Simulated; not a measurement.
# AlGeH4I: results and run times by method

AlGeH4I has 7 atoms, and is taken here as neutral and with spin multiplicity 1. A run at the r²SCAN-D4/def2-SVP level (96 basis functions) needed 1.9 s, on 2 threads of an Arm Neoverse V2. Every run below took under ten seconds.

Neighbour distances include: Ge–I 2.69 Å, Al–I 2.70 Å, Al–Ge 2.73 Å, Ge–H 1.64 Å. Single points, run with an electronic-structure code. Each run used 2 threads of an Arm Neoverse V2.
- r²SCAN-D4 (def2-SVP, 96 functions; no search from other starts; core potential): 1.9 s; energy −2619.28017 hartree
- HF (STO-3G, 58 functions): 0.38 s; energy −9143.75364 hartree

No ratio is drawn from the two times, since the runs differ in settings.

The r²SCAN-D4/def2-SVP run was launched with `dft run input.yaml --threads 2 --pin off --max-ram 4350MiB --events-out events.jsonl --progress --plain --runs-dir runs`.

Times are wall-clock times, each measured once on a shared host, where other jobs can slow it. The times of the program are those of a development build of December 2026. Unless noted, its times include a search for a lower state from other starts. Results belong to these settings; their convergence is not shown here.
